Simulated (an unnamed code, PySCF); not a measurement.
# Timings for C4H3FOS: r²SCAN, CCSD(T) and more

C4H3FOS (SMILES Fc1ccc(S)o1) has 10 atoms, and is taken here as neutral and with spin multiplicity 1. A run at the CCSD(T)/def2-SVP level (117 basis functions) took 21 s in the unnamed code, on 2 threads of an Arm Neoverse V1.

Neighbour distances include: C–S 1.75 Å, C–F 1.31 Å, C–O 1.33 to 1.39 Å, C–C 1.36 to 1.44 Å. Single points, run with the unnamed code. Each run used 2 threads of an Arm Neoverse V1.
- MP2 (def2-TZVPP, 270 functions; 11 frozen orbitals): 10 s; energy −726.42308 hartree, correlation energy −1.27569 hartree
- CCSD(T) (def2-SVP, 117 functions; 11 frozen orbitals): 21 s; energy −725.70405 hartree, correlation energy −1.08259 hartree

No cost ratio is given, since the runs differ in settings.

Another geometry was used too. Neighbour distances include: C–S 1.75 Å, C–F 1.33 Å, C–O 1.34 to 1.36 Å, C–C 1.35 to 1.42 Å. TDDFT calculation with polarisability, run with PySCF 2.14.0 (with in-house routines). Settings: def2-SVPD (177 functions); density fitting; PBE0 (6 singlets and 2 triplets). Result: lowest singlet excitation 4.73 eV, HOMO–LUMO gap 6.13 eV.

Another geometry was used too. Neighbour distances include: C–S 1.75 Å, C–F 1.32 Å, C–O 1.34 to 1.36 Å, C–C 1.35 to 1.42 Å. Single point, computed with the unnamed code. Settings: def2-SVP (117 functions); no search from other starts. r²SCAN-D4 took 2.1 s on 2 threads of an Arm Neoverse V1. Result: energy −726.88310 hartree.

The CCSD(T)/def2-SVP run was launched with `dft run input.yaml --threads 2 --pin off --max-ram 4350MiB --events-out events.jsonl --progress --plain --runs-dir runs`.

Times are wall-clock times, each measured once on a shared host, where other jobs can slow it. The times of the unnamed code are those of a development build of December 2026. Unless noted, its times include a search for a lower state from other starts. Results belong to these settings; their convergence is not shown here.
